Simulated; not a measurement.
# What PBE and PBE0 cost for GeHF3

GeHF3 has 5 atoms, and is taken here as neutral and with spin multiplicity 1. A geometry optimisation at the PBE0-D4/def2-SVP level (79 basis functions) took 99 s, on 1 thread of an Arm Neoverse V1. Every run below took under five minutes.

Neighbour distances at the start: Ge–F 1.74 Å, F–H 0.92 Å. No bond of normal length joins GeF2 and HF, which come within 2.76 Å. Geometry optimisation, computed with an electronic-structure code. Settings: def2-SVP (79 functions). PBE0-D4 took 99 s on 1 thread of an Arm Neoverse V1. Result: energy −2376.17190 hartree, dipole 1.76 D.

Neighbour distances at the start: Ge–F 1.77 Å, F–H 0.93 Å. No bond of normal length joins GeF2 and HF, which come within 2.76 Å. Geometry optimisation, run with an electronic-structure code. Settings: def2-SVP (79 functions). PBE took 44 s on 1 thread of an Arm Neoverse V2. Result: energy −2376.12628 hartree, dipole 1.69 D.

The PBE0-D4 run was launched with `dft run input.yaml --threads 1 --pin off --max-ram 2048MiB --backend cpu --events-out ev --progress --plain --runs-dir out`.

Each time is the wall time of a single run on a host shared with other jobs, which makes it rough. The times of the program are those of a development build of December 2026. Unless noted, its times include a search for a lower state from other starts. Results belong to these settings; their convergence is not shown here.
